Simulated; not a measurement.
# How long does r²SCAN take for C5H7Cl3?

C5H7Cl3 (SMILES ClC(Cl)(Cl)CC1CC1) has 15 atoms, and is taken here as neutral and with spin multiplicity 1. A run at the r²SCAN-D4/def2-SVP level (159 basis functions) needed 2.0 s, on 4 threads of an Arm Neoverse V2.

Neighbour distances: C–Cl 1.78 Å, C–C 1.50 to 1.52 Å, C–H 1.08 to 1.09 Å. Single points, run with an electronic-structure code. Each run used 4 threads of an Arm Neoverse V2.

| Method | Basis | Energy (hartree) | Wall time | Notes |
| --- | --- | --- | --- | --- |
| r²SCAN-D4 | def2-SVP (159 functions) | −1574.53421 | 2.0 s | no search from other starts |
| HF | STO-3G (59 functions) | −1554.80248 | 0.22 s |  |

No cost ratio is given, since the runs differ in settings.

The r²SCAN-D4/def2-SVP run was launched with `dft run input.yaml --threads 4 --pin off --max-ram 7830MiB --events-out events.jsonl --progress --plain --runs-dir runs`.

Times are wall-clock times, each measured once on a host shared with other jobs, which makes it rough. The times of the program are those of a development build of December 2026. Unless noted, its times include a search for a lower state from other starts. Results belong to these settings; their convergence is not shown here.
